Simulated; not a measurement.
InSiH3Cl2 at 3 levels of theory: results, times and hardware

InSiH3Cl2 has 7 atoms, and is taken here as neutral and with spin multiplicity 3, which need not be its ground state. A run at the PBE0-D4/def2-TZVP level (179 basis functions) needed 13 s, on 4 threads of an Arm Neoverse V1.

Neighbour distances: In–Cl 2.35 Å, In–Si 2.56 Å, Si–H 1.49 Å. Single points, run with an electronic-structure code. Settings: def2-TZVP (179 functions); unrestricted; no search from other starts; core potential. Each run used 4 threads of an Arm Neoverse V1.

Method     Energy (hartree)  Wall time  Notes
PBE-D4     −1401.30167       4.4 s      started from an earlier run
r²SCAN-D4  −1401.80920       11 s       started from an earlier run
PBE0-D4    −1401.39645       13 s

No ratio to PBE-D4 is drawn for r²SCAN-D4 or PBE0-D4, because of different settings or a start from an earlier run.

The PBE0-D4 run was launched with:
    dft run in.yaml --threads 4 --pin off --events-out ev --progress --plain --max-ram 3916MiB

Times are wall-clock times, each measured once on a shared host, where other jobs can slow it. The times of the program are those of a development build of December 2026. The results hold for the settings shown, and need not be converged.
